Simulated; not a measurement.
# Timings for ZnS: PBEsol, HSE06 and more

The system is a periodic cell of composition ZnS. A run at the HSE06 level (216 atoms, 1×1×1 k mesh) needed 15 min, on one NVIDIA GB300 GPU and 8 threads of an Arm Neoverse V2.

Cell: 216 atoms, space group F-43m, edges of 16.069 Å, angles of 90°, 19.21 Å³ per atom. Single points with forces, populations and analysis of states, run with an electronic-structure code. Settings: a 1×1×1 k mesh; no spin polarisation.
- PBEsol (plane waves to 420 eV with PAW; also stress): 49 s on one NVIDIA H100 GPU and 2 threads of an AMD EPYC 7R13 (Zen 3); gap 2.08 eV
- r²SCAN (plane waves to 500 eV with PAW): 27 s on one NVIDIA GB300 GPU and 8 threads of an Arm Neoverse V2; gap 2.79 eV
- HSE06 (plane waves to 420 eV with PAW): 15 min on one NVIDIA GB300 GPU and 8 threads of an Arm Neoverse V2; gap 3.46 eV

No ratio to PBEsol is drawn for r²SCAN or HSE06, since the runs differ in hardware and settings. The gap is 1.38 eV wider with HSE06 than with PBEsol.

Each time is the wall time of a single run on a shared host, where other jobs can slow it. Other jobs may have used the GPU too. The times of the program are those of a development build of December 2026. Gaps are read on the k mesh, which can miss the band edges. Results belong to these settings; their convergence is not shown here.
